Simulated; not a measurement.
# What PBE and r²SCAN cost for Tl2SbBr2Cl

The system is a crystal of composition Tl2SbBr2Cl. A run at the r²SCAN level (6 atoms, 6×6×6 k mesh) took 2.2 min, on 1 thread of an Arm Neoverse N1. Every run below took under ten minutes.

Cell: 6 atoms, space group P4mm, edges of 5.649, 5.649 and 7.529 Å, angles of 90°, 40.05 Å³ per atom. Single points with forces and stress, run with an electronic-structure code. Settings: a 6×6×6 k mesh; no spin polarisation. Each one ran with 1 thread of an Arm Neoverse N1.

| Method | Basis | Gap (eV) | Pressure (GPa) | Largest force (eV/Å) | Wall time | Notes |
| --- | --- | --- | --- | --- | --- | --- |
| PBE | PAW, 420 eV | 0.19 | 0.0 | 0.009 | 6.3 min | also bands on a path, DOS, Bader charges, populations and fields on a grid |
| r²SCAN | PAW, 500 eV | 0.40 | −0.7 | 0.165 | 2.2 min |  |

No cost ratio is given, since the runs differ in settings.

The r²SCAN run was launched with `dft run input.yaml --threads 1 --pin off --max-ram 2560MiB --backend cpu --events-out ev --progress --plain --runs-dir out`.

Times are wall-clock times, each measured once on a host shared with other jobs, which makes it rough. The times of the program are those of a development build of December 2026. Gaps are read on the k mesh, which can miss the band edges. The results hold for the settings shown, and need not be converged.
